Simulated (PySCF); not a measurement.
# How long does PBE0 take for C6H9F?

C6H9F (SMILES CC=CC=CCF) has 16 atoms, and is taken here as neutral and with spin multiplicity 1. An NMR calculation at the PBE0/def2-SVPD level (215 basis functions) needed 24 s in PySCF, on 1 thread of an Arm Neoverse V2. Every run below took under a minute.

Neighbour distances: C–F 1.37 Å, C–C 1.33 to 1.49 Å, C–H 1.08 to 1.10 Å. NMR calculations, run with PySCF 2.14.0 (with in-house routines). Settings: density fitting. Each one ran with 1 thread of an Arm Neoverse V2.

| Method | Basis | Mean C shielding (ppm) | Mean H shielding (ppm) | HOMO–LUMO gap (eV) | Wall time | Notes |
| --- | --- | --- | --- | --- | --- | --- |
| PBE0 | def2-SVPD (215 functions) | 95.2 | 27.22 | 5.77 | 24 s |  |
| ωB97X-D | pcSseg-1 (164 functions) | 80.1 | 27.24 | 9.27 | 20 s | also field gradients |

No ratio is drawn from the two times, since the runs differ in settings.

Times are wall-clock times, each measured once on a shared host, where other jobs can slow it. Results belong to these settings; their convergence is not shown here.
